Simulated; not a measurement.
# The cost of calculations on SnSi2HCl

SnSi2HCl (SMILES [Si]=[Sn]=[SiH]Cl) has 5 atoms, and is taken here as neutral and with spin multiplicity 1. A run at the r²SCAN-D4/def2-SVP level (85 basis functions) took 1.2 s, on 1 thread of an AMD EPYC 9R45 (Zen 5). Every run below took under ten seconds.

Neighbour distances: Sn–Si 2.44 to 2.50 Å, Si–Cl 2.04 Å, Si–H 1.47 Å. Single points, run with an electronic-structure code. Each run used 1 thread of an AMD EPYC 9R45 (Zen 5).

| Method | Basis | Energy (hartree) | HOMO–LUMO gap (eV) | Wall time | Notes |
| --- | --- | --- | --- | --- | --- |
| r²SCAN-D4 | def2-SVP (85 functions) | −1253.71940 | 1.21 | 1.2 s | no search from other starts; core potential |
| HF | STO-3G (55 functions) | −6989.53863 | – | 1.1 s |  |

No cost ratio is given, since the runs differ in settings.

The r²SCAN-D4/def2-SVP run was launched with `dft run input.yaml --threads 1 --pin off --max-ram 2610MiB --events-out events.jsonl --progress --plain --runs-dir runs`.

Each time is the wall time of a single run on a host shared with other jobs, which makes it rough. The times of the program are those of a development build of December 2026. Unless noted, its times include a search for a lower state from other starts. The results hold for the settings shown, and need not be converged.
